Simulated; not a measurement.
# C8H18MoO3: results and run times by method

C8H18MoO3 has 30 atoms, and is taken here as neutral and with spin multiplicity 3, which need not be its ground state. A run at the PBE0-D4/def2-SVP level (275 basis functions) finished in 2.3 min, on 4 threads of an Arm Neoverse V2.

Neighbour distances include: Mo–O 1.89 Å, Mo–C 1.75 Å, C–O 1.40 Å, C–C 1.50 to 1.55 Å. Single points, run with an electronic-structure code. Settings: def2-SVP (275 functions); unrestricted; no search from other starts; core potential. Each run used 4 threads of an Arm Neoverse V2.

| Method | Energy (hartree) | Wall time | Notes |
| --- | --- | --- | --- |
| PBE-D4 | −608.47800 | 43 s | started from an earlier run |
| r²SCAN-D4 | −608.82845 | 2.8 min | started from an earlier run |
| PBE0-D4 | −608.47134 | 2.3 min |  |

No ratio to PBE-D4 is drawn for r²SCAN-D4 or PBE0-D4, because of different settings or a start from an earlier run.

The PBE0-D4 run was launched with `dft run in.yaml --threads 4 --pin off --events-out ev --progress --plain --max-ram 6963MiB`.

Each time is the wall time of a single run on a host shared with other jobs, which makes it rough. The times of the program are those of a development build of December 2026. Results belong to these settings; their convergence is not shown here.
